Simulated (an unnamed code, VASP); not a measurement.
# ZrTiS4: results and run times by method

The system is a crystal of composition ZrTiS4. A relaxation of cell and atoms at the r²SCAN+rVV10 level (6 atoms, 6×6×4 k mesh) needed 33 min in VASP, with 1 MPI rank on an Intel Xeon.

Starting cell: 6 atoms, space group P4/mmm, edges of 4.238, 4.238 and 7.786 Å, angles of 90°, 23.31 Å³ per atom. Relaxation of cell and atoms, computed with VASP 6.6.1. Settings: plane waves to 550 eV with PAW (S, Ti_sv, Zr_sv); a 6×6×4 k mesh; no spin polarisation. r²SCAN+rVV10 took 33 min with 1 MPI rank on an Intel Xeon. Result: relaxed volume 23.92 Å³/atom, no gap.

The time of r²SCAN+rVV10 includes a first relaxation with PBE, which took 9.7 min.

Starting cell: 6 atoms, space group P4/mmm, edges of 5.326, 5.326 and 5.307 Å, angles of 90°, 25.09 Å³ per atom. Relaxation of cell and atoms, computed with the unnamed code. Further output: populations. Settings: plane waves to 420 eV with PAW; a 4×4×4 k mesh; spin-polarised; PBE. Result: relaxed volume 19.82 Å³/atom, no gap, net moment 1.24 μB.

Each step of the r²SCAN+rVV10 run was launched with `mpirun -np 1 vasp_std > vasp.out`.

Each time is the wall time of a single run on a shared host, where other jobs can slow it. The unnamed code was a development build of December 2026. Results belong to these settings; their convergence is not shown here.
